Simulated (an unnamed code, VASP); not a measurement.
# Be2SnN2 at 2 levels of theory: results, times and hardware

The system is a periodic cell of composition Be2SnN2. A relaxation of cell and atoms at the r²SCAN+rVV10 level (10 atoms, 8×4×6 k mesh) needed 1.9 min in the unnamed code, on 4 threads of an Arm Neoverse V2.

Starting cell: 10 atoms, edges of 2.927, 9.587 and 4.768 Å, angles of 90°, 13.38 Å³ per atom. Relaxation of cell and atoms, computed with the unnamed code. Settings: plane waves to 500 eV with PAW; an 8×4×6 k mesh; no spin polarisation. r²SCAN+rVV10 took 1.9 min on 4 threads of an Arm Neoverse V2. Result: relaxed volume 13.63 Å³/atom, gap 0.66 eV.

The cell is the same as at the start above. Single point with forces and stress, computed with VASP 6.6.1. Settings: plane waves to 600 eV with PAW (Be, N, Sn_d); an 8×2×6 k mesh; no spin polarisation. PBEsol, with 1 MPI rank on an Intel Xeon Platinum 8259CL (Cascade Lake). Result: gap 0.43 eV, pressure 0.1 GPa, largest force 0.034 eV/Å.

The r²SCAN+rVV10 run was launched with `dft run input.yaml --threads 4 --pin off --max-ram 4608MiB --backend cpu --events-out ev --progress --plain --runs-dir out`.

Times are wall-clock times, each measured once on a host shared with other jobs, which makes it rough. The times of the unnamed code are those of a development build of December 2026. Gaps are read on the k mesh, which can miss the band edges. Results belong to these settings; their convergence is not shown here.
